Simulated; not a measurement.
# Timings for Si127Bi: r²SCAN and HSE06

The system is a supercell of composition Si127Bi with a charge of −1 per cell. A run at the HSE06 level (128 atoms, 1×1×1 shifted k mesh) finished in 60 s, on one NVIDIA GB200 GPU and 8 threads of an Arm Neoverse V2. Every run below took under five minutes.

Cell: 128 atoms, edges of 15.366 Å, angles of 60°, 20.04 Å³ per atom. Single points with forces, populations and analysis of states, computed with an electronic-structure code. Settings: a 1×1×1 shifted k mesh; no spin polarisation; symmetry off. Each one ran with one NVIDIA GB200 GPU and 8 threads of an Arm Neoverse V2.
- r²SCAN (plane waves to 500 eV with PAW): 8.9 s; gap 0.16 eV, largest force 0.053 eV/Å
- HSE06 (plane waves to 420 eV with PAW): 60 s; largest force 0.105 eV/Å

No ratio is drawn from the two times, since the runs differ in settings. At one k point in this cell, the results of HSE06 may be off.

The HSE06 run was launched with `dft run in.yaml --threads 8 --pin off --max-ram 118750MiB --runs-dir r --events-out ev --progress --plain --backend cuda --devices 0, --max-vram 170GiB`.

Each time is the wall time of a single run on a shared host, where other jobs can slow it. Other jobs may have used the GPU too. The program was a development build of December 2026, and later builds may differ in speed. Gaps lie between the cell's highest filled and lowest empty level on the k mesh. Results belong to these settings; their convergence is not shown here.
